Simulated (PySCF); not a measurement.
# What KT2 and PBE0 cost for C11H8F2S2

C11H8F2S2 (SMILES C=Cc1sc(-c2cc(C)cs2)c(F)c1F) has 23 atoms, and is taken here as neutral and with spin multiplicity 1. An NMR calculation at the PBE0/pcSseg-1 level (309 basis functions) needed 91 s in PySCF, on 1 thread of an Arm Neoverse V2.

Neighbour distances: C–S 1.72 to 1.74 Å, C–F 1.34 Å, C–C 1.33 to 1.49 Å, C–H 1.07 to 1.09 Å. NMR calculations, run with PySCF 2.14.0 (with in-house routines). Settings: pcSseg-1 (309 functions); density fitting. Each one ran with 1 thread of an Arm Neoverse V2.
- KT2 (continuum solvent, acetonitrile): 60 s; mean C shielding 69.2 ppm, mean H shielding 26.59 ppm, HOMO–LUMO gap 2.47 eV
- PBE0: 91 s; mean C shielding 61.7 ppm, mean H shielding 26.69 ppm, HOMO–LUMO gap 3.99 eV

No ratio is drawn from the two times, since the runs differ in settings.

Each time is the wall time of a single run on a host shared with other jobs, which makes it rough. The results hold for the settings shown, and need not be converged.
